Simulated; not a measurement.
# C3H3CaLi: results and run times by method

C3H3CaLi has 8 atoms, and is taken here as neutral and with spin multiplicity 1. A run at the CCSD(T)/def2-TZVP level (161 basis functions) needed 31 s, on 2 threads of an Intel Xeon Platinum 8488C (Sapphire Rapids).

Neighbour distances include: Ca–C 2.36 to 2.51 Å, Li–Ca 2.95 Å, C–C 1.26 to 1.42 Å, Li–C 1.95 Å. Single points, computed with an electronic-structure code. Each one ran with 2 threads of an Intel Xeon Platinum 8488C (Sapphire Rapids).

| Method | Basis | Energy (hartree) | Correlation energy (hartree) | HOMO–LUMO gap (eV) | Dipole (D) | Wall time | Notes |
| --- | --- | --- | --- | --- | --- | --- | --- |
| PBE0 | def2-TZVPD (191 functions) | −800.87569 | – | 3.21 | 6.00 | 4.5 s | also forces |
| CCSD(T) | def2-TZVP (161 functions) | −800.33184 | −0.79643 | – | – | 31 s | 8 frozen orbitals |

No cost ratio is given, since the runs differ in settings.

The CCSD(T)/def2-TZVP run was launched with `dft run input.yaml --threads 2 --pin off --max-ram 4350MiB --events-out events.jsonl --progress --plain --runs-dir runs`.

Times are wall-clock times, each measured once on a shared host, where other jobs can slow it. The times of the program are those of a development build of December 2026. Unless noted, its times include a search for a lower state from other starts. Results belong to these settings; their convergence is not shown here.
